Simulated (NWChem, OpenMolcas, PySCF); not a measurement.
The cost of calculations on CH5BO

CH5BO has 8 atoms, and is taken here with a charge of −1 and with spin multiplicity 2. A run at the CCSD(T)/6-311+G** level (96 basis functions) took 4.0 min in PySCF, on 1 thread of an Arm Neoverse V2.

Neighbour distances include: B–O 1.36 Å, B–C 1.56 Å, O–H 0.96 Å, C–H 1.09 to 1.10 Å. Single points, run with PySCF 2.14.0. Settings: 6-311+G** (96 functions); unrestricted. Each run used 1 thread of an Arm Neoverse V2.

Method   Energy (hartree)  Correlation energy (hartree)  Wall time  Notes
PBE      −141.06416        –                             34 s
SVWN5    −140.03111        –                             23 s
TPSS     −141.26877        –                             89 s
r²SCAN   −141.16219        –                             82 s
B3LYP    −141.26106        –                             36 s
BHLYP    −141.16556        –                             41 s
PBE0     −141.07633        –                             41 s
CCSD(T)  −140.87479        −0.50643                      4.0 min    3 frozen orbitals

On like hardware and at like settings, r²SCAN took about 2.4 times as long as PBE, PBE0 about 1.2 times and CCSD(T) about 7.0 times. The highest filled level lies above zero in at least one run, where the extra charge is then held only by the finite basis.

The geometry is the same as above. Single points, run with NWChem 7.3.0. Settings: 6-311+G** (96 functions); unrestricted. Each one ran with 1 thread of an Intel Xeon at 2.3 GHz.

Method  Energy (hartree)  Correlation energy (hartree)  Notes
HF      −140.36836        –
B3LYP   −141.26106        –
MP2     −140.82798        −0.45962                      3 frozen orbitals

No ratio to HF is drawn for B3LYP or MP2, since the runs differ in settings. The highest filled level lies above zero in at least one run, where the extra charge is then held only by the finite basis.

The geometry is the same as above. Single points, run with OpenMolcas 26.06. Settings: 6-311+G** (96 functions); unrestricted. Hardware for each run: 1 thread of an Intel Xeon 6975P-C (Granite Rapids).

Method  Energy (hartree)
PBE     −141.06416
r²SCAN  −141.16218
HF      −140.36836
PBE0    −141.07633

The highest filled level lies above zero in at least one run, where the extra charge is then held only by the finite basis.

The CCSD(T) run was launched with:
    OMP_NUM_THREADS=1 python calc.py

Times are wall-clock times, each measured once on a shared host, where other jobs can slow it. Results belong to these settings; their convergence is not shown here.
